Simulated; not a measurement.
What r²SCAN and PBE0 cost for GeBr2Cl2

GeBr2Cl2 (SMILES [Cl][Ge]([Cl])([Br])[Br]) has 5 atoms, and is taken here as neutral and with spin multiplicity 3, which need not be its ground state. A run at the PBE0/def2-TZVPD level (260 basis functions) finished in 2.9 min, on 2 threads of an Arm Neoverse V1. Every run below took under five minutes.

Neighbour distances: Ge–Br 2.28 Å, Ge–Cl 2.13 Å. Single point, run with an electronic-structure code. Settings: def2-TZVPD (260 functions); unrestricted. PBE0 took 2.9 min on 2 threads of an Arm Neoverse V1. Result: energy −8144.59508 hartree.

Another geometry was used too. Neighbour distances: Ge–Br 2.32 to 2.33 Å, Ge–Cl 2.13 Å. Single point, run with an electronic-structure code. Settings: def2-SVP (132 functions); unrestricted; no search from other starts. r²SCAN-D4 took 11 s on 2 threads of an Arm Neoverse V1. Result: energy −8144.48942 hartree.

The PBE0/def2-TZVPD run was launched with:
    dft run input.yaml --threads 2 --pin off --max-ram 6090MiB --events-out events.jsonl --progress --plain --runs-dir runs

Each time is the wall time of a single run on a shared host, where other jobs can slow it. The times of the program are those of a development build of December 2026. Unless noted, its times include a search for a lower state from other starts. The results hold for the settings shown, and need not be converged.
